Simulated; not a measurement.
# Timings for Nb2Si46C48: PBEsol and HSE06

The system is a supercell of composition Nb2Si46C48. A run at the HSE06 level (96 atoms, 1×1×1 shifted k mesh) needed 33 s, on one NVIDIA H100 GPU and 4 threads of an AMD EPYC 7R13 (Zen 3).

Cell: 96 atoms, edges of 9.234, 10.663 and 10.076 Å, angles of 90°, 10.33 Å³ per atom. Single point with forces, populations and analysis of states, run with an electronic-structure code. Settings: plane waves to 420 eV with PAW; a 1×1×1 shifted k mesh; no spin polarisation; symmetry off. HSE06 took 33 s on one NVIDIA H100 GPU and 4 threads of an AMD EPYC 7R13 (Zen 3). Result: largest force 0.139 eV/Å.

At one k point in this cell, the results of HSE06 may be off.

Starting cell: 96 atoms, edges of 9.234, 10.663 and 10.076 Å, angles of 90°, 10.33 Å³ per atom. Its atoms' positions may differ from those above. Relaxation of the atoms, computed with an electronic-structure code. Further output: populations. Settings: plane waves to 420 eV with PAW; a 1×1×1 shifted k mesh; no spin polarisation; symmetry off. PBEsol took 8.4 s on one NVIDIA H100 GPU and 4 threads of an AMD EPYC 7R13 (Zen 3). Result: gap 0.16 eV.

The HSE06 run was launched with `dft run in.yaml --threads 4 --pin off --max-ram 42750MiB --runs-dir r --events-out ev --progress --plain --backend cuda --devices 0, --max-vram 37GiB`.

Each time is the wall time of a single run on a host shared with other jobs, which makes it rough. Other jobs may have used the GPU too. The program was a development build of December 2026, and later builds may differ in speed. Gaps lie between the cell's highest filled and lowest empty level on the k mesh. The results hold for the settings shown, and need not be converged.
